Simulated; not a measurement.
# Timings for C5H10FNO: r²SCAN, CCSD(T) and more

C5H10FNO (SMILES CC(F)CCC(N)=O) has 18 atoms, and is taken here as neutral and with spin multiplicity 1. A run at the CCSD(T)/def2-SVP level (162 basis functions) took 60 s, on 4 threads of an Arm Neoverse V2. Every run below took under five minutes.

Neighbour distances include: C–F 1.40 Å, C–O 1.22 Å, C–N 1.36 Å, C–C 1.52 to 1.53 Å. Single points, computed with an electronic-structure code. Each run used 4 threads of an Arm Neoverse V2.

| Method | Basis | Energy (hartree) | Correlation energy (hartree) | Wall time | Notes |
| --- | --- | --- | --- | --- | --- |
| MP2 | def2-TZVPP (388 functions) | −425.65003 | −1.53394 | 11 s | 8 frozen orbitals |
| CCSD(T) | def2-SVP (162 functions) | −424.95374 | −1.33125 | 60 s | 8 frozen orbitals |

No ratio is drawn from the two times, since the runs differ in settings.

Another geometry was used too. Neighbour distances include: C–F 1.39 Å, C–O 1.21 Å, C–N 1.36 Å, C–C 1.52 to 1.53 Å. Single point, computed with an electronic-structure code. Settings: def2-SVP (162 functions); no search from other starts. r²SCAN-D4 took 2.1 s on 4 threads of an Arm Neoverse V2. Result: energy −425.85304 hartree.

The CCSD(T)/def2-SVP run was launched with `dft run input.yaml --threads 4 --pin off --max-ram 7830MiB --events-out events.jsonl --progress --plain --runs-dir runs`.

Each time is the wall time of a single run on a shared host, where other jobs can slow it. The program was a development build of December 2026, and later builds may differ in speed. Unless noted, its times include a search for a lower state from other starts. The results hold for the settings shown, and need not be converged.
